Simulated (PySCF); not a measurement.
# The cost of calculations on C5H9O3

C5H9O3 (SMILES COC(C)CC(=O)[O-]) has 17 atoms, and is taken here with a charge of −1 and with spin multiplicity 1. An NMR calculation at the PBE0/pcSseg-1 level (181 basis functions) took 30 s in PySCF, on 1 thread of an Arm Neoverse V1.

Neighbour distances: C–O 1.24 to 1.44 Å, C–C 1.52 to 1.60 Å, C–H 1.09 to 1.10 Å. NMR calculations with field gradients, run with PySCF 2.14.0 (with in-house routines). Settings: pcSseg-1 (181 functions); density fitting. Each run used 1 thread of an Arm Neoverse V1.

| Method | Mean C shielding (ppm) | Mean H shielding (ppm) | HOMO–LUMO gap (eV) | Wall time | Notes |
| --- | --- | --- | --- | --- | --- |
| PBE0 | 110.6 | 29.41 | 6.07 | 30 s | also fields on a grid |
| X3LYP | 104.5 | 29.48 | 5.53 | 23 s |  |

No cost ratio is given, since the runs differ in settings.

Times are wall-clock times, each measured once on a shared host, where other jobs can slow it. Results belong to these settings; their convergence is not shown here.
